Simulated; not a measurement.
How long does CCSD(T) take for SiOF?

SiOF has 3 atoms, and is taken here with a charge of +1 and with spin multiplicity 1. A run at the CCSD(T)/def2-QZVPP level (184 basis functions) needed 33 s, on 1 thread of an Arm Neoverse V2. Every run below took under a minute.

Neighbour distances: Si–F 1.59 Å, Si–O 1.52 Å. Single points, run with an electronic-structure code.

Method    Basis                       Energy (hartree)  Correlation energy (hartree)  Wall time  Hardware                   Notes
LDA       cc-pVDZ (46 functions)      −461.84799        –                             1.7 s      1 thread, Arm Neoverse V1  unrestricted
PBE       cc-pVDZ (46 functions)      −463.86178        –                             5.5 s      1 thread, Arm Neoverse V1  unrestricted
r²SCAN    cc-pVDZ (46 functions)      −464.06646        –                             10 s       1 thread, Arm Neoverse V1  unrestricted
HF        cc-pVDZ (46 functions)      −462.88151        –                             1.9 s      1 thread, Arm Neoverse V1  unrestricted
B3LYP     cc-pVDZ (46 functions)      −464.18136        –                             3.4 s      1 thread, Arm Neoverse V1  unrestricted
PBE0      cc-pVDZ (46 functions)      −463.86544        –                             3.1 s      1 thread, Arm Neoverse V1  unrestricted
ωB97M-V   cc-pVDZ (46 functions)      −464.11122        –                             13 s       1 thread, Arm Neoverse V1  unrestricted
B2PLYP    cc-pVDZ (46 functions)      −463.90970        –                             7.5 s      1 thread, Arm Neoverse V1  7 frozen orbitals; unrestricted
RPA@PBE   cc-pVDZ (46 functions)      −463.49789        −0.70707                      7.0 s      1 thread, Arm Neoverse V1  7 frozen orbitals; unrestricted
CCSD(T)   cc-pVDZ (46 functions)      −463.32939        −0.49568                      1.1 s      1 thread, Arm Neoverse V1  7 frozen orbitals
CCSD(T)   def2-QZVPP (184 functions)  −463.62354        −0.66373                      33 s       1 thread, Arm Neoverse V2  7 frozen orbitals
CCSDT(Q)  cc-pVDZ (46 functions)      −463.33348        −0.49976                      17 s       1 thread, Arm Neoverse V1  7 frozen orbitals

At the same numerical settings on the same kind of machine, CCSDT(Q)/cc-pVDZ took about 16 times as long as CCSD(T)/cc-pVDZ. ⟨S²⟩ of the unrestricted determinant reaches 0.88, against 0.00 for a pure spin state. CCSDT(Q)/cc-pVDZ lies 4.09 millihartree below CCSD(T)/cc-pVDZ.

The CCSD(T)/def2-QZVPP run was launched with:
    dft run in.yaml --threads 1 --pin off --events-out ev --progress --plain --max-ram 2393MiB

Times are wall-clock times, each measured once on a shared host, where other jobs can slow it. The program was a development build of December 2026, and later builds may differ in speed. Unless noted, its times include a search for a lower state from other starts. The results hold for the settings shown, and need not be converged.
